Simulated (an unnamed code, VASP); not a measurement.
# PBEsol and HSE06 for Al33N32

The system is a supercell of composition Al33N32. A run at the HSE06 level (65 atoms, 1×1×1 shifted k mesh) needed 13 s in the unnamed code, on one NVIDIA GB200 GPU and 8 threads of an Arm Neoverse V2.

Cell: 65 atoms, edges of 8.755 Å, angles of 90°, 10.33 Å³ per atom. Single point with forces, populations and analysis of states, computed with the unnamed code. Settings: plane waves to 420 eV with PAW; a 1×1×1 shifted k mesh; spin-polarised; symmetry off; total moment held. HSE06 took 13 s on one NVIDIA GB200 GPU and 8 threads of an Arm Neoverse V2. Result: gap 0.56 eV, largest force 0.154 eV/Å, net moment 1.00 μB.

At one k point in this cell, the results of HSE06 may be off.

The cell is the same as above. Single point with forces, stress, populations and fields on a grid, run with VASP 6.6.1. Settings: plane waves to 520 eV with PAW (Al, N); a 1×1×1 shifted k mesh; spin-polarised; symmetry off; total moment held; PBEsol. Result: pressure 3.8 GPa, largest force 0.073 eV/Å, net moment 1.00 μB.

A busy host probably lengthened the run of PBEsol.

The HSE06 run was launched with `dft run in.yaml --threads 8 --pin off --max-ram 118750MiB --runs-dir r --events-out ev --progress --plain --backend cuda --devices 0, --max-vram 170GiB`.

Times are wall-clock times, each measured once on a host shared with other jobs, which makes it rough. Other jobs may have used the GPU too. The times of the unnamed code are those of a development build of December 2026. With spin, its times can include a search for a lower state. Gaps lie between the cell's highest filled and lowest empty level on the k mesh. The 1×1×1 mesh is coarse, and a denser one would cost more. Some runs may not have reached the lowest state. Results belong to these settings; their convergence is not shown here.
